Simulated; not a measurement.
Si52C: results and run times by method

The system is a supercell of composition Si52C with a charge of +2 per cell. A run at the HSE06 level (53 atoms, 1×1×1 shifted k mesh) took 53 s, on 8 threads of an Intel Xeon Platinum 8259CL (Cascade Lake), building on an earlier run.

Cell: 53 atoms, edges of 11.603 Å, angles of 60°, 20.84 Å³ per atom. Single points with forces, run with an electronic-structure code. Settings: no spin polarisation. Hardware for each run: 8 threads of an Intel Xeon Platinum 8259CL (Cascade Lake).

Method  Basis                         k mesh         Gap (eV)  Largest force (eV/Å)  Wall time  Notes
PBE     PAW (an earlier set), 420 eV  2×2×2 shifted  0.02      0.016                 9.7 s      started from an earlier run; also populations and analysis of states
r²SCAN  PAW (an earlier set), 500 eV  2×2×2 shifted  0.07      0.044                 32 s
HSE06   PAW (an earlier set), 420 eV  1×1×1 shifted  –         0.298                 53 s       started from an earlier run; also populations and analysis of states

No ratio to PBE is drawn for r²SCAN or HSE06, since the runs differ in settings. At one k point in this cell, the results of HSE06 may be off.

The HSE06 run was launched with:
    dft run input.yaml --threads 8 --pin off --max-ram 18841MiB --backend cpu --events-out ev --progress --plain --runs-dir out

Times are wall-clock times, each measured once on a shared host, where other jobs can slow it. The program was a development build of December 2026, and later builds may differ in speed. Gaps lie between the cell's highest filled and lowest empty level on the k mesh. The results hold for the settings shown, and need not be converged.
